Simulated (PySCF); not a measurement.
# Timings for CeNH3F3: M06-L and TPSSh

CeNH3F3 has 8 atoms, and is taken here with a charge of +1 and with spin multiplicity 1. A run at the TPSSh level (101 basis functions) needed 5.1 s in PySCF, on 2 threads of an AMD EPYC 9B45 (Zen 5), building on an earlier run. Every run below took under ten seconds.

Neighbour distances: Ce–F 1.99 Å, Ce–N 2.51 Å, N–H 1.03 Å. Single points with forces, computed with PySCF 2.14.0. Settings: Ce lcecp-2-SVP with ECP46, F def2-SVP, N def2-SVP, H def2-SVP (101 functions); density fitting; started from an earlier run. Each run used 2 threads of an AMD EPYC 9B45 (Zen 5).

| Method | Energy (hartree) | HOMO–LUMO gap (eV) | Wall time |
| --- | --- | --- | --- |
| M06-L | −394.35384 | 7.41 | 5.5 s |
| TPSSh | −394.38277 | 8.02 | 5.1 s |

No ratio is drawn from the two times, because of a start from an earlier run.

The TPSSh run was launched with `OMP_NUM_THREADS=2 python run.py`.

Times are wall-clock times, each measured once on a host shared with other jobs, which makes it rough. Results belong to these settings; their convergence is not shown here.
